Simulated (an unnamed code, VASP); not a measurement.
# ZnAlN2: results and run times by method

The system is a crystal of composition ZnAlN2. A relaxation of cell and atoms at the r²SCAN level (4 atoms, 6×6×4 k mesh) took 7.9 s in the unnamed code, on 2 threads of an Intel Xeon 6975P-C (Granite Rapids).

Starting cell: 4 atoms, space group P-4m2, edges of 3.139, 3.139 and 4.422 Å, angles of 90°, 10.89 Å³ per atom. Relaxation of cell and atoms, computed with the unnamed code. Settings: plane waves to 500 eV with PAW; a 6×6×4 k mesh; no spin polarisation. r²SCAN took 7.9 s on 2 threads of an Intel Xeon 6975P-C (Granite Rapids). Result: relaxed volume 11.10 Å³/atom, no gap.

Starting cell: 4 atoms, space group P-4m2, edges of 3.056, 3.056 and 4.596 Å, angles of 90°, 10.73 Å³ per atom. Relaxation of cell and atoms, run with VASP 6.6.1. Settings: plane waves to 600 eV with PAW (Al, N, Zn); a 14×14×10 k mesh; no spin polarisation; LDA. Result: relaxed volume 10.79 Å³/atom, no gap.

The r²SCAN run was launched with `dft run input.yaml --threads 2 --pin off --max-ram 5120MiB --backend cpu --events-out ev --progress --plain --runs-dir out`.

Each time is the wall time of a single run on a shared host, where other jobs can slow it. The unnamed code was a development build of December 2026, and later builds may differ in speed. The results hold for the settings shown, and need not be converged.
